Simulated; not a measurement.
# What PBE and HSE06 cost for AlSi23O47

The system is a supercell of composition AlSi23O47 with a charge of −1 per cell. A run at the HSE06 level (71 atoms, 1×1×1 shifted k mesh) took 3.7 min, on 7 threads of an Arm Neoverse V2. Every run below took under five minutes.

Cell: 71 atoms, edges of 9.902, 9.902 and 10.886 Å, angles of 90°, 90° and 120°, 13.02 Å³ per atom. Single points with forces, populations and analysis of states, computed with an electronic-structure code. Settings: no spin polarisation.

| Method | Basis | k mesh | Gap (eV) | Largest force (eV/Å) | Wall time | Hardware | Notes |
| --- | --- | --- | --- | --- | --- | --- | --- |
| PBE | PAW, 420 eV | 1×1×1 shifted | 5.06 | 0.141 | 13 s | 1 × NVIDIA H100 + 4 threads, AMD EPYC 7R13 (Zen 3) | symmetry off |
| PBEsol | PAW, 420 eV | 1×1×1 | 4.33 | 0.099 | 16 s | 1 × NVIDIA H100 + 4 threads, AMD EPYC 7R13 (Zen 3) |  |
| r²SCAN | PAW, 500 eV | 1×1×1 shifted | 5.54 | 0.289 | 16 s | 1 × NVIDIA H100 + 4 threads, AMD EPYC 7R13 (Zen 3) | symmetry off |
| HSE06 | PAW, 420 eV | 1×1×1 shifted | 6.42 | 0.387 | 3.7 min | 7 threads, Arm Neoverse V2 | symmetry off |
| HSE06 | PAW, 420 eV | 1×1×1 | 5.80 | 0.428 | 36 s | 1 × NVIDIA H100 + 4 threads, AMD EPYC 7R13 (Zen 3) |  |

No ratio to PBE is drawn for r²SCAN, HSE06 (CPU) or HSE06 (GPU), since the runs differ in hardware or settings. From PBE to HSE06 (CPU) the gap goes from 5.06 to 6.42 eV.

The HSE06 (GPU) run was launched with `dft run in.yaml --threads 4 --pin off --max-ram 61750MiB --runs-dir r --events-out ev --progress --plain --backend cuda --devices 0, --max-vram 37GiB`.

Times are wall-clock times, each measured once on a shared host, where other jobs can slow it. Other jobs may have used the GPU too. The program was a development build of December 2026, and later builds may differ in speed. Gaps lie between the cell's highest filled and lowest empty level on the k mesh. The 1×1×1 mesh is coarse, and a denser one would cost more. Results belong to these settings; their convergence is not shown here.
